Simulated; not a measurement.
# How long does CCSD(T) take for CH4AlSi?

CH4AlSi has 7 atoms, and is taken here as neutral and with spin multiplicity 2. A run at the CCSD(T)/def2-TZVPP level (171 basis functions) took 73 s, on 2 threads of an Arm Neoverse V2. Every run below took under five minutes.

Neighbour distances include: Si–C 1.71 Å, Al–C 1.91 Å, Si–H 1.51 Å, Al–H 1.59 Å. Single points, computed with an electronic-structure code. Settings: def2-TZVPP (171 functions); unrestricted. Hardware for each run: 2 threads of an Arm Neoverse V2.
- PBE-D4: 3.1 s; energy −572.01275 hartree
- r²SCAN-D4: 9.0 s; energy −572.27616 hartree
- B3LYP-D4: 4.6 s; energy −572.41115 hartree
- PBE0-D4: 4.6 s; energy −572.06720 hartree
- ωB97M-V: 15 s; energy −572.28551 hartree
- CCSD(T) (11 frozen orbitals): 73 s; energy −571.37629 hartree, correlation energy −0.39302 hartree

No ratio to PBE-D4 is drawn for the higher levels, because of different settings or searches for a lower state. ⟨S²⟩ of the unrestricted determinant reaches 1.01, against 0.75 for a pure spin state. The T1 diagnostic reaches 0.046, so coupled cluster is less dependable here than usual.

The CCSD(T) run was launched with `dft run in.yaml --threads 2 --pin off --events-out ev --progress --plain --max-ram 4352MiB`.

Each time is the wall time of a single run on a host shared with other jobs, which makes it rough. The program was a development build of December 2026, and later builds may differ in speed. Unless noted, its times include a search for a lower state from other starts. The results hold for the settings shown, and need not be converged.
